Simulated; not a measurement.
# LiPb: results and run times by method

The system is a periodic cell of composition LiPb. A run at the r²SCAN level (2 atoms, 14×14×10 k mesh) needed 20 s, on 1 thread of an Intel Xeon 6975P-C (Granite Rapids). Every run below took under a minute.

Cell: 2 atoms, edges of 3.566, 3.566 and 3.584 Å, angles of 90°, 22.79 Å³ per atom. Single points with forces and stress, computed with an electronic-structure code. Settings: a 14×14×10 k mesh; no spin polarisation. Each one ran with 1 thread of an Intel Xeon 6975P-C (Granite Rapids).

| Method | Basis | Gap (eV) | Pressure (GPa) | Wall time | Notes |
| --- | --- | --- | --- | --- | --- |
| PBE | PAW, 420 eV | none | 0.0 | 35 s | also bands on a path, DOS, Bader charges, populations and fields on a grid |
| r²SCAN | PAW, 500 eV | none | −0.9 | 20 s |  |

No cost ratio is given, since the runs differ in settings.

The r²SCAN run was launched with `dft run input.yaml --threads 1 --pin off --max-ram 2560MiB --backend cpu --events-out ev --progress --plain --runs-dir out`.

Times are wall-clock times, each measured once on a shared host, where other jobs can slow it. The times of the program are those of a development build of December 2026. Results belong to these settings; their convergence is not shown here.
